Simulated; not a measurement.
# Au4O2 at 8 levels of theory: results, times and hardware

Au4O2 has 6 atoms, and is taken here with a charge of −1 and with spin multiplicity 2. A run at the RPA@PBE/def2-TZVPD level (252 basis functions) took 35 s, on 4 threads of an Arm Neoverse V1, building on an earlier run. Every run below took under five minutes.

Neighbour distances: Au–Au 2.63 to 3.02 Å, Au–O 1.96 to 2.10 Å. Single points, computed with an electronic-structure code. Settings: def2-TZVPD (252 functions); unrestricted; no search from other starts; core potential; started from an earlier run. Hardware for each run: 4 threads of an Arm Neoverse V1.

| Method | Energy (hartree) | Correlation energy (hartree) | Wall time | Notes |
| --- | --- | --- | --- | --- |
| PBE-D4 | −693.62444 | – | 12 s | also forces |
| r²SCAN-D4 | −693.75389 | – | 29 s |  |
| HF | −688.93228 | – | 47 s |  |
| B3LYP-D4 | −693.76722 | – | 39 s |  |
| PBE0-D4 | −693.37686 | – | 41 s |  |
| ωB97X-V | −693.32782 | – | 2.8 min |  |
| MP2 | −691.25670 | −2.32442 | 35 s | 2 frozen orbitals |
| RPA@PBE | −691.84767 | −3.11407 | 35 s | 2 frozen orbitals |

No ratio to PBE-D4 is drawn for the higher levels, since the runs differ in settings.

The RPA@PBE run was launched with `dft run in.yaml --threads 4 --pin off --events-out ev --progress --plain --max-ram 4787MiB`.

Times are wall-clock times, each measured once on a shared host, where other jobs can slow it. The program was a development build of December 2026, and later builds may differ in speed. Results belong to these settings; their convergence is not shown here.
